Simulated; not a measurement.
# The cost of calculations on C9H20

C9H20 (SMILES CCC(CC)(CC)CC) has 29 atoms, and is taken here as neutral and with spin multiplicity 1. A run at the CCSD(T)/def2-TZVPP level (559 basis functions) needed 2.6 min, on one NVIDIA H100 GPU and 5 threads of an AMD EPYC 7R13 (Zen 3). Every run below took under five minutes.

Neighbour distances: C–C 1.52 to 1.54 Å, C–H 1.09 to 1.10 Å. Single points, computed with an electronic-structure code. Each one ran with one NVIDIA H100 GPU and 5 threads of an AMD EPYC 7R13 (Zen 3).

| Method | Basis | Energy (hartree) | Correlation energy (hartree) | HOMO–LUMO gap (eV) | Wall time | Notes |
| --- | --- | --- | --- | --- | --- | --- |
| LDA | def2-TZVPP (559 functions) | −351.75312 | – | 6.97 | 8.5 s |  |
| BLYP-D4 | def2-TZVPP (559 functions) | −354.95888 | – | 7.06 | 6.5 s |  |
| B97M-V | def2-TZVPP (559 functions) | −355.16164 | – | 7.60 | 9.5 s |  |
| r²SCAN-D4 | def2-TZVPP (559 functions) | −354.92112 | – | 8.00 | 9.0 s | also forces |
| HSE06-D4 | def2-TZVPP (559 functions) | −354.69427 | – | 8.44 | 8.0 s |  |
| PBE0-D4 | def2-TZVPP (559 functions) | −354.71954 | – | 9.21 | 10 s |  |
| ωB97X-V | def2-TZVPP (559 functions) | −355.05345 | – | 13.44 | 13 s |  |
| PBE-QIDH | def2-TZVPP (559 functions) | −354.66011 | – | – | 14 s | 9 frozen orbitals |
| MP2 | def2-QZVPP (1113 functions) | −354.30651 | −1.70526 | – | 36 s | 9 frozen orbitals |
| RPA@PBE | def2-TZVPP (559 functions) | −355.20670 | −2.70615 | – | 15 s | 9 frozen orbitals |
| CCSD(T) | def2-TZVPP (559 functions) | −354.35809 | −1.77341 | – | 2.6 min | 9 frozen orbitals |

No ratio to LDA/def2-TZVPP is drawn for the higher levels, because of different settings or a GPU on a shared host. A busy host probably lengthened the runs of LDA/def2-TZVPP and RPA@PBE/def2-TZVPP.

The CCSD(T)/def2-TZVPP run was launched with `dft run in.yaml --threads 5 --pin off --events-out ev --progress --plain --max-ram 66560MiB --backend cuda --devices 0, --max-vram 37GiB`.

Each time is the wall time of a single run on a shared host, where other jobs can slow it. Other jobs may have used the GPU too. The program was a development build of December 2026, and later builds may differ in speed. Unless noted, its times include a search for a lower state from other starts. Results belong to these settings; their convergence is not shown here.
